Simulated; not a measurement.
# AlGeSiNH at 2 levels of theory: results, times and hardware

AlGeSiNH (SMILES [N]1=[Ge][AlH][Si]1) has 5 atoms, and is taken here as neutral and with spin multiplicity 2. A run at the r²SCAN-D4/def2-SVP level (87 basis functions) finished in 15 s, on 1 thread of an AMD EPYC 7R43 (Zen 3). Every run below took under a minute.

Neighbour distances include: Al–Ge 2.71 Å, Ge–N 1.76 Å, Al–Si 2.46 Å, Si–N 1.68 Å. Single points, computed with an electronic-structure code. Settings: unrestricted. Each run used 1 thread of an AMD EPYC 7R43 (Zen 3).

| Method | Basis | Energy (hartree) | Wall time | Notes |
| --- | --- | --- | --- | --- |
| r²SCAN-D4 | def2-SVP (87 functions) | −2663.64012 | 15 s | no search from other starts |
| HF | STO-3G (42 functions) | −2630.55480 | 9.0 s |  |

No ratio is drawn from the two times, since the runs differ in settings. ⟨S²⟩ of the unrestricted determinant reaches 1.37, against 0.75 for a pure spin state.

The r²SCAN-D4/def2-SVP run was launched with `dft run input.yaml --threads 1 --pin off --max-ram 2610MiB --events-out events.jsonl --progress --plain --runs-dir runs`.

Times are wall-clock times, each measured once on a host shared with other jobs, which makes it rough. The program was a development build of December 2026, and later builds may differ in speed. Unless noted, its times include a search for a lower state from other starts. Results belong to these settings; their convergence is not shown here.
